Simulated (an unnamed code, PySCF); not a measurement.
C4H3FS at 13 levels of theory: results, times and hardware

C4H3FS (SMILES Fc1cccs1) has 9 atoms, and is taken here as neutral and with spin multiplicity 1. A run at the CCSD(T)/def2-TZVPP level (239 basis functions) needed 2.3 min in the unnamed code, on 4 threads of an Arm Neoverse V1.

Neighbour distances: C–S 1.71 to 1.72 Å, C–F 1.32 Å, C–C 1.36 to 1.42 Å, C–H 1.08 Å. Single points, computed with the unnamed code. Hardware for each run: 4 threads of an Arm Neoverse V1.

Method        Basis                       Energy (hartree)  Correlation energy (hartree)  HOMO–LUMO gap (eV)  Dipole (D)  Wall time  Notes
LDA           def2-TZVPP (239 functions)  −648.94866        –                             4.41                –           1.3 s
revPBE-D4     def2-TZVPP (239 functions)  −652.23830        –                             4.43                –           2.0 s
B97M-V        def2-TZVPP (239 functions)  −652.22527        –                             4.82                –           9.0 s
r²SCAN-D4     def2-TZVPP (239 functions)  −652.20005        –                             4.76                1.40        4.6 s      also forces
CAM-B3LYP-D4  def2-TZVPP (239 functions)  −652.25941        –                             8.75                –           3.2 s
HSE06-D4      def2-TZVPP (239 functions)  −651.92421        –                             5.61                –           3.1 s
PBE0-D4       def2-TZVPP (239 functions)  −651.94439        –                             6.39                –           2.8 s
B2PLYP        def2-TZVPP (239 functions)  −652.03788        –                             –                   –           5.5 s      10 frozen orbitals
MP2           def2-QZVPP (445 functions)  −651.41422        −1.12786                      –                   –           22 s       10 frozen orbitals
RPA@PBE       def2-TZVPP (239 functions)  −651.83518        −1.63413                      –                   –           6.5 s      10 frozen orbitals
CCSD(T)       def2-TZVPP (239 functions)  −651.38633        −1.12188                      –                   –           2.3 min    10 frozen orbitals

On like hardware and at like settings, B2PLYP/def2-TZVPP took about 4.4 times as long as LDA/def2-TZVPP, RPA@PBE/def2-TZVPP about 5.2 times and CCSD(T)/def2-TZVPP about 110 times. No ratio to LDA/def2-TZVPP is drawn for r²SCAN-D4/def2-TZVPP or MP2/def2-QZVPP, since the runs differ in settings.

Neighbour distances: C–S 1.71 to 1.72 Å, C–F 1.32 Å, C–C 1.36 to 1.42 Å, C–H 1.08 Å. NMR calculations, run with PySCF 2.14.0 (with in-house routines). Settings: pcSseg-2 (265 functions); density fitting. Each run used 1 thread of an Arm Neoverse V1.

Method   Mean C shielding (ppm)  Mean H shielding (ppm)  HOMO–LUMO gap (eV)
KT3      56.6                    25.01                   4.46
ωB97X-D  46.3                    24.83                   9.92

The CCSD(T)/def2-TZVPP run was launched with:
    dft run in.yaml --threads 4 --pin off --events-out ev --progress --plain --max-ram 10444MiB

Each time is the wall time of a single run on a shared host, where other jobs can slow it. The times of the unnamed code are those of a development build of December 2026. Unless noted, its times include a search for a lower state from other starts. The results hold for the settings shown, and need not be converged.
